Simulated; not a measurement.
# How long does CCSD(T) take for GeTe3?

GeTe3 has 4 atoms, and is taken here with a charge of +1 and with spin multiplicity 4, which need not be its ground state. A run at the CCSD(T)/def2-SVP level (110 basis functions) needed 26 s, on 4 threads of an Arm Neoverse V2, building on an earlier run.

Neighbour distances: Te–Te 2.79 to 3.37 Å, Ge–Te 2.72 Å. Single points, run with an electronic-structure code. Settings: unrestricted; no search from other starts. Each one ran with 4 threads of an Arm Neoverse V2.

| Method | Basis | Energy (hartree) | Correlation energy (hartree) | Wall time | Notes |
| --- | --- | --- | --- | --- | --- |
| LDA | def2-TZVP (198 functions) | −2876.57183 | – | 2.7 s | core potential; started from an earlier run |
| PBE-D4 | def2-TZVP (198 functions) | −2880.56387 | – | 5.5 s | core potential; started from an earlier run |
| r²SCAN-D4 | def2-TZVP (198 functions) | −2881.17719 | – | 14 s | core potential; started from an earlier run |
| HF | STO-3G (99 functions) | −21692.99629 | – | 7.0 s |  |
| B3LYP-D4 | def2-TZVP (198 functions) | −2881.18884 | – | 10 s | core potential; started from an earlier run |
| PBE0-D4 | def2-TZVP (198 functions) | −2880.64776 | – | 10 s | core potential; started from an earlier run |
| MP2 | def2-TZVP (198 functions) | −2877.73238 | −1.56052 | 13 s | 21 frozen orbitals; core potential; started from an earlier run |
| CCSD(T) | def2-SVP (110 functions) | −2876.44760 | −0.57767 | 26 s | 21 frozen orbitals; core potential; started from an earlier run |

No ratio to PBE-D4/def2-TZVP is drawn for the higher levels, because of different settings or a start from an earlier run.

The CCSD(T)/def2-SVP run was launched with `dft run in.yaml --threads 4 --pin off --events-out ev --progress --plain --max-ram 4787MiB`.

Each time is the wall time of a single run on a shared host, where other jobs can slow it. The program was a development build of December 2026, and later builds may differ in speed. Results belong to these settings; their convergence is not shown here.
